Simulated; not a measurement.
# How long does r²SCAN take for C2H3OZn?

C2H3OZn (SMILES [Zn][CH]1CO1) has 7 atoms, and is taken here as neutral and with spin multiplicity 2. A run at the r²SCAN-D4/def2-SVP level (88 basis functions) took 2.5 s, on 2 threads of an Arm Neoverse V2. Every run below took under ten seconds.

Neighbour distances: Zn–C 2.16 Å, C–O 1.40 to 1.42 Å, C–C 1.46 Å, C–H 1.09 Å. Single points, run with an electronic-structure code. Settings: unrestricted. Each one ran with 2 threads of an Arm Neoverse V2.

| Method | Basis | Energy (hartree) | Wall time | Notes |
| --- | --- | --- | --- | --- |
| r²SCAN-D4 | def2-SVP (88 functions) | −1932.04676 | 2.5 s | no search from other starts |
| HF | STO-3G (36 functions) | −1907.77539 | 1.6 s |  |

No ratio is drawn from the two times, since the runs differ in settings. ⟨S²⟩ of the unrestricted determinant reaches 1.76, against 0.75 for a pure spin state.

The r²SCAN-D4/def2-SVP run was launched with `dft run input.yaml --threads 2 --pin off --max-ram 4350MiB --events-out events.jsonl --progress --plain --runs-dir runs`.

Each time is the wall time of a single run on a shared host, where other jobs can slow it. The program was a development build of December 2026, and later builds may differ in speed. Unless noted, its times include a search for a lower state from other starts. The results hold for the settings shown, and need not be converged.
